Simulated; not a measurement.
Fe3O2 at 7 levels of theory: results, times and hardware

Fe3O2 has 5 atoms, and is taken here as neutral and with spin multiplicity 1. A run at the MP2/def2-TZVP level (197 basis functions) needed 63 s, on 4 threads of an Arm Neoverse V2, building on an earlier run. Every run below took under five minutes.

Neighbour distances: Fe–Fe 1.92 to 2.71 Å, Fe–O 1.69 to 1.73 Å. Single points, run with an electronic-structure code. Settings: no search from other starts. Each one ran with 4 threads of an Arm Neoverse V2.

Method      Basis                      Energy (hartree)  Correlation energy (hartree)  HOMO–LUMO gap (eV)  Dipole (D)  Wall time  Notes
PBE-D4      def2-TZVP (197 functions)  −3940.80676       –                             –                   2.09        6.0 s      started from an earlier run; also forces
r²SCAN-D4   def2-TZVP (197 functions)  −3941.42680       –                             0.22                –           12 s       started from an earlier run
HF          STO-3G (64 functions)      −3893.69210       –                             9.17                –           4.4 s
PBE0-D4     def2-TZVP (197 functions)  −3940.56170       –                             2.50                –           33 s       started from an earlier run
r²SCANh-D4  def2-TZVP (197 functions)  −3941.27288       –                             1.22                –           34 s       started from an earlier run
ωB97M-V     def2-TZVP (197 functions)  −3941.13503       –                             7.04                –           94 s       started from an earlier run
MP2         def2-TZVP (197 functions)  −3938.45592       −1.99940                      –                   –           63 s       17 frozen orbitals; started from an earlier run

No ratio to PBE-D4/def2-TZVP is drawn for the higher levels, since the runs differ in settings.

The MP2/def2-TZVP run was launched with:
    dft run in.yaml --threads 4 --pin off --events-out ev --progress --plain --max-ram 4787MiB

Each time is the wall time of a single run on a shared host, where other jobs can slow it. The times of the program are those of a development build of December 2026. The results hold for the settings shown, and need not be converged.
